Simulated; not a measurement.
# Timings for Nb2O: PBE, RPA@PBE and more

Nb2O has 3 atoms, and is taken here as neutral and with spin multiplicity 1. A run at the RPA@PBE/def2-TZVP level (111 basis functions) needed 1.8 s, on 4 threads of an Arm Neoverse V1, building on an earlier run. Every run below took under ten seconds.

Neighbour distances: Nb–Nb 2.11 Å, Nb–O 1.93 Å. Single points, computed with an electronic-structure code. Settings: def2-TZVP (111 functions); no search from other starts; core potential; started from an earlier run. Each run used 4 threads of an Arm Neoverse V1.

| Method | Energy (hartree) | Correlation energy (hartree) | HOMO–LUMO gap (eV) | Wall time | Notes |
| --- | --- | --- | --- | --- | --- |
| PBE-D4 | −189.14980 | – | 1.40 | 0.95 s |  |
| r²SCAN-D4 | −189.17353 | – | 1.65 | 2.0 s |  |
| HF | −187.47556 | – | 5.74 | 1.0 s |  |
| BHLYP-D4 | −188.86118 | – | 3.82 | 1.5 s |  |
| r²SCAN0-D4 | −189.04351 | – | 2.91 | 2.2 s |  |
| ωB97X-V | −188.99299 | – | 5.83 | 6.5 s |  |
| B2PLYP | −188.95503 | – | – | 2.1 s | 1 frozen orbital |
| MP2 | −188.61757 | −1.14200 | – | 1.4 s | 1 frozen orbital |
| RPA@PBE | −188.88399 | −1.46346 | – | 1.8 s | 1 frozen orbital |

No ratio to PBE-D4 is drawn for the higher levels, because of a start from an earlier run.

The RPA@PBE run was launched with `dft run in.yaml --threads 4 --pin off --events-out ev --progress --plain --max-ram 3916MiB`.

Times are wall-clock times, each measured once on a shared host, where other jobs can slow it. The program was a development build of December 2026, and later builds may differ in speed. Results belong to these settings; their convergence is not shown here.
